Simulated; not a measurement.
# C3H8B: results and run times by method

C3H8B has 12 atoms, and is taken here with a charge of +1 and with spin multiplicity 1. A run at the PBE0/def2-TZVPD level (220 basis functions) finished in 4.8 s, on 2 threads of an Arm Neoverse V2. Every run below took under ten seconds.

Neighbour distances: B–C 1.55 to 1.58 Å, C–H 1.10 to 1.11 Å. Single point, run with an electronic-structure code. Settings: def2-TZVPD (220 functions). PBE0 took 4.8 s on 2 threads of an Arm Neoverse V2. Result: energy −143.44616 hartree.

Another geometry was used too. Neighbour distances: B–C 1.44 to 1.66 Å, C–H 1.02 to 1.24 Å. The geometry need not be a minimum. Single point with forces, run with an electronic-structure code. Settings: cc-pVDZ (96 functions). B97 took 1.6 s on 4 threads of an Arm Neoverse V2. Result: energy −143.49472 hartree.

The PBE0/def2-TZVPD run was launched with `dft run input.yaml --threads 2 --pin off --max-ram 4350MiB --events-out events.jsonl --progress --plain --runs-dir runs`.

Each time is the wall time of a single run on a host shared with other jobs, which makes it rough. The program was a development build of December 2026, and later builds may differ in speed. Unless noted, its times include a search for a lower state from other starts. Results belong to these settings; their convergence is not shown here.
